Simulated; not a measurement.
# Si24C: results and run times by method

The system is a supercell of composition Si24C. A run at the HSE06 level (25 atoms, 1×1×1 shifted k mesh) needed 11 s, on one NVIDIA H100 GPU and 4 threads of an AMD EPYC 7R13 (Zen 3). Every run below took under a minute.

Cell: 25 atoms, edges of 7.683, 7.683 and 11.525 Å, angles of 60°, 19.24 Å³ per atom. Single points with forces, populations and analysis of states, run with an electronic-structure code. Settings: a 1×1×1 shifted k mesh; no spin polarisation; symmetry off.

| Method | Basis | Gap (eV) | Largest force (eV/Å) | Wall time | Hardware |
| --- | --- | --- | --- | --- | --- |
| r²SCAN | PAW, 500 eV | 0.72 | 0.268 | 11 s | 4 threads, AMD EPYC 7R13 (Zen 3) |
| HSE06 | PAW, 420 eV | – | 0.152 | 11 s | 1 × NVIDIA H100 + 4 threads, AMD EPYC 7R13 (Zen 3) |

No cost ratio is given, since the runs differ in hardware and settings. At one k point in this cell, the results of HSE06 may be off.

The HSE06 run was launched with `dft run in.yaml --threads 4 --pin off --max-ram 61750MiB --runs-dir r --events-out ev --progress --plain --backend cuda --devices 0, --max-vram 37GiB`.

Each time is the wall time of a single run on a shared host, where other jobs can slow it. Other jobs may have used the GPU too. The program was a development build of December 2026, and later builds may differ in speed. Gaps lie between the cell's highest filled and lowest empty level on the k mesh. The 1×1×1 mesh is coarse, and a denser one would cost more. Results belong to these settings; their convergence is not shown here.
